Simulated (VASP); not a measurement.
# How long does PBE0 take for ZnN2Cl2?

The system is a crystal of composition ZnN2Cl2. A run at the PBE0 level (5 atoms, 2×2×3 k mesh) finished in 39 min in VASP, with 1 MPI rank on an AMD EPYC 9R14 (Zen 4).

Cell: 5 atoms, space group Cmmm, edges of 5.596, 5.596 and 3.805 Å, angles of 90°, 90° and 90.8°, 23.83 Å³ per atom. Single points with forces and stress, run with VASP 6.6.1. Settings: no spin polarisation.

| Method | Basis | k mesh | Gap (eV) | Pressure (GPa) | Largest force (eV/Å) | Wall time | Hardware |
| --- | --- | --- | --- | --- | --- | --- | --- |
| PBE | PAW (Cl, N, Zn), 600 eV | 3×3×5 | none | −5.1 | 0.686 | 44 s | 1 MPI rank, Intel Xeon Platinum 8481C (Sapphire Rapids) |
| PBE0 | PAW (Cl, N, Zn), 520 eV | 2×2×3 | none | −5.6 | 0.673 | 39 min | 1 MPI rank, AMD EPYC 9R14 (Zen 4) |

No cost ratio is given, since the runs differ in hardware and settings. The forces show that the atoms are well away from equilibrium. The time of PBE0 includes a first step with PBE, which took 13 s.

Each step of the PBE0 run was launched with `mpirun -np 1 vasp_std > vasp.out`.

Times are wall-clock times, each measured once on a host shared with other jobs, which makes it rough. The 2×2×3 mesh is coarse, and a denser one would cost more. Results belong to these settings; their convergence is not shown here.
